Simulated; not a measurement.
# How long does r²SCAN take for ZrOF?

The system is a crystal of composition ZrOF. A run at the r²SCAN level (12 atoms, 6×6×6 k mesh) needed 1.8 min, on 1 thread of an Arm Neoverse V2.

Cell: 12 atoms, space group P2_1/c, edges of 5.414, 5.271 and 5.477 Å, angles of 90°, 104° and 90°, 12.64 Å³ per atom. Single points with forces and stress, run with an electronic-structure code. Settings: a 6×6×6 k mesh; no spin polarisation. Each run used 1 thread of an Arm Neoverse V2.
- PBE (plane waves to 420 eV with PAW; also bands on a path, DOS, populations and fields on a grid): 4.1 min; no gap, pressure 0.0 GPa, largest force 0.007 eV/Å
- r²SCAN (plane waves to 500 eV with PAW): 1.8 min; no gap, pressure −3.3 GPa, largest force 0.104 eV/Å

No cost ratio is given, since the runs differ in settings.

The r²SCAN run was launched with `dft run input.yaml --threads 1 --pin off --max-ram 2560MiB --backend cpu --events-out ev --progress --plain --runs-dir out`.

Each time is the wall time of a single run on a host shared with other jobs, which makes it rough. The times of the program are those of a development build of December 2026. The results hold for the settings shown, and need not be converged.
